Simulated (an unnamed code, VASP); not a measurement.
# How long does r²SCAN take for LiCl?

The system is a crystal of composition LiCl. A relaxation of cell and atoms at the r²SCAN+rVV10 level (4 atoms, 8×8×8 k mesh) finished in 53 s in the unnamed code, on 2 threads of an AMD EPYC 7R13 (Zen 3).

Starting cell: 4 atoms, space group Cmcm, edges of 7.416, 7.416 and 3.491 Å, angles of 118°, 118° and 27°, 19.10 Å³ per atom. Relaxation of cell and atoms, run with the unnamed code. Settings: plane waves to 500 eV with PAW; an 8×8×8 k mesh; no spin polarisation. r²SCAN+rVV10 took 53 s on 2 threads of an AMD EPYC 7R13 (Zen 3). Result: relaxed volume 18.39 Å³/atom, gap 6.48 eV.

The cell is the same as at the start above. Single point with forces and stress, run with VASP 6.6.1. Settings: plane waves to 520 eV with PAW (Cl, Li_sv); a 6×6×6 k mesh; no spin polarisation; PBEsol. Result: gap 5.70 eV, largest force 0.005 eV/Å.

The r²SCAN+rVV10 run was launched with `dft run input.yaml --threads 2 --pin off --max-ram 20275MiB --backend cpu --events-out ev --progress --plain --runs-dir out`.

Each time is the wall time of a single run on a host shared with other jobs, which makes it rough. The times of the unnamed code are those of a development build of December 2026. Gaps are read on the k mesh, which can miss the band edges. Results belong to these settings; their convergence is not shown here.
